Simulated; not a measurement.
# What PBE and RPA@PBE cost for C12H24Br3FeO3

C12H24Br3FeO3 has 43 atoms, and is taken here as neutral and with spin multiplicity 2. A run at the RPA@PBE/def2-SVP level (457 basis functions) took 15 s, on one NVIDIA H100 GPU and 2 threads of an AMD EPYC 7R13 (Zen 3), building on an earlier run.

Neighbour distances include: Fe–Br 2.37 to 2.44 Å, Fe–O 2.02 to 2.09 Å, C–O 1.45 to 1.46 Å, C–C 1.52 to 1.53 Å. Single points, run with an electronic-structure code. Settings: unrestricted; no search from other starts. Each run used one NVIDIA H100 GPU and 2 threads of an AMD EPYC 7R13 (Zen 3).

| Method | Basis | Energy (hartree) | Correlation energy (hartree) | Dipole (D) | Wall time | Notes |
| --- | --- | --- | --- | --- | --- | --- |
| PBE-D4 | def2-TZVP (798 functions) | −9681.74365 | – | 5.87 | 18 s | density fitting; started from an earlier run; also forces |
| r²SCAN-D4 | def2-TZVP (798 functions) | −9683.54111 | – | – | 23 s | density fitting; started from an earlier run |
| HF | 6-31G (291 functions) | −9671.15542 | – | – | 11 s |  |
| B3LYP-D4 | def2-TZVP (798 functions) | −9684.17119 | – | – | 25 s | density fitting; started from an earlier run |
| BHLYP-D4 | def2-TZVP (798 functions) | −9683.51928 | – | – | 29 s | density fitting; started from an earlier run |
| r²SCAN0-D4 | def2-TZVP (798 functions) | −9683.40688 | – | – | 47 s | density fitting; started from an earlier run |
| MP2 | def2-SVP (457 functions) | −9674.35172 | −3.28306 | – | 27 s | 47 frozen orbitals; started from an earlier run |
| RPA@PBE | def2-SVP (457 functions) | −9676.05126 | −5.27515 | – | 15 s | 47 frozen orbitals; started from an earlier run |

No ratio to PBE-D4/def2-TZVP is drawn for the higher levels, since the runs differ in settings. ⟨S²⟩ of the unrestricted determinant reaches 2.09, against 0.75 for a pure spin state.

Another geometry was used too. Neighbour distances include: Fe–Br 2.66 to 2.73 Å, Fe–O 2.26 to 2.34 Å, C–O 1.62 to 1.64 Å, C–C 1.70 to 1.71 Å. The geometry need not be a minimum. Single point with forces, run with an electronic-structure code. Settings: STO-3G (171 functions); unrestricted; no search from other starts. B2PLYP (47 frozen orbitals) took 2.3 min on one NVIDIA H100 GPU and 2 threads of an AMD EPYC 7R13 (Zen 3). Result: energy −9574.04759 hartree.

⟨S²⟩ of the unrestricted determinant reaches 2.74, against 0.75 for a pure spin state.

The RPA@PBE/def2-SVP run was launched with `dft run in.yaml --threads 2 --pin off --events-out ev --progress --plain --max-ram 22528MiB --backend cuda --devices 0, --max-vram 18GiB`.

Times are wall-clock times, each measured once on a shared host, where other jobs can slow it. Other jobs may have used the GPU too. The times of the program are those of a development build of December 2026. The results hold for the settings shown, and need not be converged.
